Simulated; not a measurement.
# How long does HSE06 take for Si64C64?

The system is a supercell of composition Si64C64. A run at the HSE06 level (128 atoms, 1×1×1 k mesh) needed 1.8 min, on 8 threads of an Intel Xeon Platinum 8375C (Ice Lake). Every run below took under five minutes.

Cell: 128 atoms, edges of 12.316, 12.316 and 10.082 Å, angles of 90°, 90° and 120°, 10.35 Å³ per atom. Single points with forces and field gradients, run with an electronic-structure code. Settings: plane waves to 450 eV with PAW (an earlier set); a 1×1×1 k mesh; no spin polarisation. Each run used 8 threads of an Intel Xeon Platinum 8375C (Ice Lake).

| Method | Gap (eV) | Largest force (eV/Å) | Wall time |
| --- | --- | --- | --- |
| PBE | 2.19 | 0.206 | 5.9 s |
| HSE06 | 3.14 | 0.220 | 1.8 min |

At the same numerical settings on the same kind of machine, HSE06 took about 19 times as long as PBE. From PBE to HSE06 the gap goes from 2.19 to 3.14 eV.

The HSE06 run was launched with `dft run input.yaml --threads 8 --pin off --max-ram 22528MiB --backend cpu --events-out ev --progress --plain --runs-dir out`.

Each time is the wall time of a single run on a shared host, where other jobs can slow it. The program was a development build of December 2026, and later builds may differ in speed. Gaps lie between the cell's highest filled and lowest empty level on the k mesh. Results belong to these settings; their convergence is not shown here.
